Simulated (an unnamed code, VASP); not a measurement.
# What PBE and HSE06 cost for GaSi23O48

The system is a supercell of composition GaSi23O48 with a charge of −1 per cell. A run at the HSE06 level (72 atoms, 1×1×1 k mesh) finished in 27 s in the unnamed code, on 8 threads of an Intel Xeon 6975P-C (Granite Rapids), building on an earlier run.

Cell: 72 atoms, edges of 10.042, 10.042 and 11.019 Å, angles of 90°, 90° and 120°, 13.36 Å³ per atom. Single points with forces, run with the unnamed code. Settings: a 1×1×1 k mesh; no spin polarisation. Each run used 8 threads of an Intel Xeon 6975P-C (Granite Rapids).
- PBE (plane waves to 420 eV with PAW (an earlier set); started from an earlier run): 1.7 s; gap 5.08 eV, largest force 0.021 eV/Å
- r²SCAN (plane waves to 500 eV with PAW (an earlier set)): 4.5 s; gap 5.71 eV, largest force 0.363 eV/Å
- HSE06 (plane waves to 420 eV with PAW (an earlier set); started from an earlier run; also populations and analysis of states): 27 s; gap 6.89 eV, largest force 0.488 eV/Å

No ratio to PBE is drawn for r²SCAN or HSE06, since the runs differ in settings. From PBE to HSE06 the gap goes from 5.08 to 6.89 eV.

The cell is the same as above. Single point with forces and stress, computed with VASP 6.6.1. Settings: plane waves to 520 eV with PAW (Ga_d, O, Si); a 1×1×1 k mesh; no spin polarisation. HSE06 (PRECFOCK = Fast) result: largest force 0.468 eV/Å.

The HSE06 (unnamed code) run was launched with `dft run input.yaml --threads 8 --pin off --max-ram 18841MiB --backend cpu --events-out ev --progress --plain --runs-dir out`.

Each time is the wall time of a single run on a host shared with other jobs, which makes it rough. The times of the unnamed code are those of a development build of December 2026. Gaps lie between the cell's highest filled and lowest empty level on the k mesh. The 1×1×1 mesh is coarse, and a denser one would cost more. The results hold for the settings shown, and need not be converged.
